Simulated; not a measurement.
How long does CCSD(T) take for CLiN?

CLiN (SMILES [Li][N+]#[C-]) has 3 atoms, and is taken here as neutral and with spin multiplicity 1. A run at the CCSD(T)/def2-QZVPP level (149 basis functions) took 8.1 s, on 1 thread of an Arm Neoverse V1.

Neighbour distances: C–N 1.18 Å, Li–N 1.75 Å. Single points, computed with an electronic-structure code. Each one ran with 1 thread of an Arm Neoverse V1.

Method   Basis                       Energy (hartree)  Correlation energy (hartree)  HOMO–LUMO gap (eV)  Dipole (D)  Wall time  Notes
PBE0     def2-TZVPD (91 functions)   −100.28094        –                             5.49                8.85        1.2 s      also forces
CCSD(T)  def2-QZVPP (149 functions)  −100.24139        −0.41462                      –                   –           8.1 s      2 frozen orbitals

No cost ratio is given, since the runs differ in settings.

Another geometry was used too. Neighbour distances: C–N 1.17 Å, Li–N 1.70 Å. Single point, run with an electronic-structure code. Settings: def2-SVP (37 functions); no search from other starts. r²SCAN-D4 took 0.78 s on 1 thread of an Arm Neoverse V1. Result: energy −100.23713 hartree.

The CCSD(T)/def2-QZVPP run was launched with:
    dft run input.yaml --threads 1 --pin off --max-ram 2610MiB --events-out events.jsonl --progress --plain --runs-dir runs

Times are wall-clock times, each measured once on a shared host, where other jobs can slow it. The times of the program are those of a development build of December 2026. Unless noted, its times include a search for a lower state from other starts. The results hold for the settings shown, and need not be converged.
